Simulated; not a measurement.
# How long does r²SCAN take for C5H7ClO2?

C5H7ClO2 (SMILES O=COC1CCC1Cl) has 15 atoms, and is taken here as neutral and with spin multiplicity 1. A run at the r²SCAN-D4/def2-SVP level (151 basis functions) took 2.5 s, on 4 threads of an Arm Neoverse V1.

Neighbour distances: C–Cl 1.77 Å, C–O 1.19 to 1.42 Å, C–C 1.53 to 1.54 Å, C–H 1.09 to 1.10 Å. Single points, computed with an electronic-structure code. Hardware for each run: 4 threads of an Arm Neoverse V1.
- r²SCAN-D4 (def2-SVP, 151 functions; no search from other starts): 2.5 s; energy −804.75360 hartree
- HF (STO-3G, 51 functions): 0.24 s; energy −793.35160 hartree

No cost ratio is given, since the runs differ in settings.

The r²SCAN-D4/def2-SVP run was launched with `dft run input.yaml --threads 4 --pin off --max-ram 7830MiB --events-out events.jsonl --progress --plain --runs-dir runs`.

Each time is the wall time of a single run on a shared host, where other jobs can slow it. The program was a development build of December 2026, and later builds may differ in speed. Unless noted, its times include a search for a lower state from other starts. The results hold for the settings shown, and need not be converged.
